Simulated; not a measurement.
Timings for RhCu: PBE, B3LYP and more

The system is a crystal of composition RhCu. A run at the B3LYP level (2 atoms, 6×6×6 k mesh) took 85 s, on one NVIDIA H100 GPU and 2 threads of an AMD EPYC 7R13 (Zen 3). Every run below took under five minutes.

Cell: 2 atoms, space group R-3m, edges of 4.500 Å, angles of 34.3°, 12.88 Å³ per atom. Single points with forces and stress, computed with an electronic-structure code. Settings: plane waves to 420 eV with PAW; a 6×6×6 k mesh; no spin polarisation.

Method   Gap (eV)  Pressure (GPa)  Wall time  Hardware                                            Notes
PBE      none      5.6             1.4 s      1 thread, AMD EPYC 7R43 (Zen 3)
HF       none      18.3            32 s       1 × NVIDIA H100 + 2 threads, AMD EPYC 7R13 (Zen 3)
B3LYP    none      10.5            85 s       1 × NVIDIA H100 + 2 threads, AMD EPYC 7R13 (Zen 3)  also fields on a grid
PBE0     none      0.2             56 s       2 threads, Intel Xeon at 2.7 GHz
PBEsol0  none      −6.5            2.3 min    1 × NVIDIA H100 + 2 threads, AMD EPYC 7R13 (Zen 3)  also fields on a grid

No ratio to PBE is drawn for B3LYP, PBE0 or PBEsol0, since the runs differ in hardware and settings.

The starting cell is the same as above. Relaxations of cell and atoms, run with an electronic-structure code. Settings: plane waves to 420 eV with PAW; a 6×6×6 k mesh; no spin polarisation.

Method  Relaxed volume (Å³/atom)  Gap (eV)  Wall time  Hardware
PBE     13.25                     none      4.7 s      1 thread, AMD EPYC 7R43 (Zen 3)
HSE06   12.91                     none      87 s       1 × NVIDIA H100 + 2 threads, AMD EPYC 7R13 (Zen 3)

No ratio is drawn from the two times, since the runs differ in hardware and settings. The cell relaxes to 12.91 Å³ per atom with HSE06, against 13.25 with PBE.

The PBE0 run was launched with:
    dft run input.yaml --threads 2 --pin off --max-ram 5632MiB --backend cpu --events-out ev --progress --plain --runs-dir out

Times are wall-clock times, each measured once on a shared host, where other jobs can slow it. Other jobs may have used the GPU too. The times of the program are those of a development build of December 2026. The 6×6×6 mesh is coarse, and a denser one would cost more. The results hold for the settings shown, and need not be converged.
